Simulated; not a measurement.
What HF and r²SCAN cost for GaAlH2O

GaAlH2O has 5 atoms, and is taken here as neutral and with spin multiplicity 1. A run at the r²SCAN-D4/def2-SVP level (74 basis functions) needed 1.7 s, on 2 threads of an Intel Xeon at 2.5 GHz (Skylake/Cascade Lake). Every run below took under ten seconds.

Neighbour distances: Ga–Al 2.67 Å, Al–O 1.65 Å, O–H 0.95 Å. No bond of normal length joins GaAlHO and H, which come within 2.04 Å. Single points, computed with an electronic-structure code. Each run used 2 threads of an Intel Xeon at 2.5 GHz (Skylake/Cascade Lake).

Method     Basis                    Energy (hartree)  Wall time  Notes
r²SCAN-D4  def2-SVP (74 functions)  −2243.25168       1.7 s      no search from other starts
HF         STO-3G (34 functions)    −2214.75572       1.9 s

No cost ratio is given, since the runs differ in settings.

The r²SCAN-D4/def2-SVP run was launched with:
    dft run input.yaml --threads 2 --pin off --max-ram 4350MiB --events-out events.jsonl --progress --plain --runs-dir runs

Times are wall-clock times, each measured once on a shared host, where other jobs can slow it. The program was a development build of December 2026, and later builds may differ in speed. Unless noted, its times include a search for a lower state from other starts. The results hold for the settings shown, and need not be converged.
